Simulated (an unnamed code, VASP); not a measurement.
# OsClF: results and run times by method

The system is a slab of composition OsClF. A run at the HSE06 level (3 atoms, 9×9×1 k mesh) finished in 82 s in the unnamed code, on 4 threads of an Arm Neoverse V2.

Cell: 3 atoms, edges of 2.818, 2.818 and 31.093 Å, angles of 90°, 90° and 120°. Single points with forces and stress, run with the unnamed code. Settings: no spin polarisation. Each one ran with 4 threads of an Arm Neoverse V2.

| Method | Basis | k mesh | Gap (eV) | Largest force (eV/Å) | Wall time | Notes |
| --- | --- | --- | --- | --- | --- | --- |
| PBE | PAW, 420 eV | 12×12×1 | none | 0.408 | 4.1 s | also bands on a path |
| r²SCAN | PAW, 500 eV | 12×12×1 | none | 0.001 | 8.1 s | also bands on a path and fields on a grid |
| HSE06 | PAW, 420 eV | 9×9×1 | none | 0.212 | 82 s |  |

No ratio to PBE is drawn for r²SCAN or HSE06, since the runs differ in settings.

The cell is the same as above. Single points with forces and stress, computed with VASP 6.6.1. Settings: plane waves to 520 eV with PAW (Cl, F, Os); no spin polarisation.

| Method | k mesh | Gap (eV) | Largest force (eV/Å) | Hardware | Notes |
| --- | --- | --- | --- | --- | --- |
| PBE | 12×12×1 | none | 0.425 | 1 MPI rank, Intel Xeon | also fields on a grid |
| r²SCAN | 12×12×1 | none | 0.043 | 1 MPI rank, Intel Xeon |  |
| HSE06 | 9×9×1 | none | 0.190 | 4 MPI ranks, Intel Xeon Platinum 8259CL (Cascade Lake) | also fields on a grid |

Another structure of this composition, at the start: 3 atoms, edges of 2.833, 2.833 and 29.404 Å, angles of 90°, 90° and 120°. Relaxation of the atoms and part of the cell, computed with the unnamed code. Further output: fields on a grid. Settings: plane waves to 500 eV with PAW; a 12×12×1 k mesh; no spin polarisation. r²SCAN took 26 s on 4 threads of an Arm Neoverse V2. Result: no gap.

The HSE06 (unnamed code) run was launched with `dft run input.yaml --threads 4 --pin off --max-ram 5529MiB --backend cpu --events-out ev --progress --plain --runs-dir out`.

Times are wall-clock times, each measured once on a shared host, where other jobs can slow it. The unnamed code was a development build of December 2026, and later builds may differ in speed. Results belong to these settings; their convergence is not shown here.
